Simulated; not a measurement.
# C2H10B2N2 at 3 levels of theory: results, times and hardware

C2H10B2N2 (SMILES BNB(C)NC) has 16 atoms, and is taken here as neutral and with spin multiplicity 1. A run at the CCSD(T)/def2-SVP level (134 basis functions) took 18 s, on 4 threads of an Arm Neoverse V1.

Neighbour distances include: C–N 1.45 Å, B–N 1.40 to 1.46 Å, B–C 1.58 Å, N–H 1.01 to 1.02 Å. Single points, run with an electronic-structure code. Each one ran with 4 threads of an Arm Neoverse V1.
- MP2 (def2-TZVPP, 326 functions; 6 frozen orbitals): 6.0 s; energy −241.01531 hartree, correlation energy −0.97763 hartree
- CCSD(T) (def2-SVP, 134 functions; 6 frozen orbitals): 18 s; energy −240.66316 hartree, correlation energy −0.89032 hartree

No ratio is drawn from the two times, since the runs differ in settings.

Another geometry was used too. Neighbour distances include: C–N 1.45 Å, B–N 1.39 to 1.45 Å, B–C 1.60 Å, N–H 1.01 Å. Single point, run with an electronic-structure code. Settings: def2-SVP (134 functions); no search from other starts. r²SCAN-D4 took 1.5 s on 4 threads of an Arm Neoverse V1. Result: energy −241.21578 hartree.

The CCSD(T)/def2-SVP run was launched with `dft run input.yaml --threads 4 --pin off --max-ram 7830MiB --events-out events.jsonl --progress --plain --runs-dir runs`.

Each time is the wall time of a single run on a shared host, where other jobs can slow it. The times of the program are those of a development build of December 2026. Unless noted, its times include a search for a lower state from other starts. The results hold for the settings shown, and need not be converged.
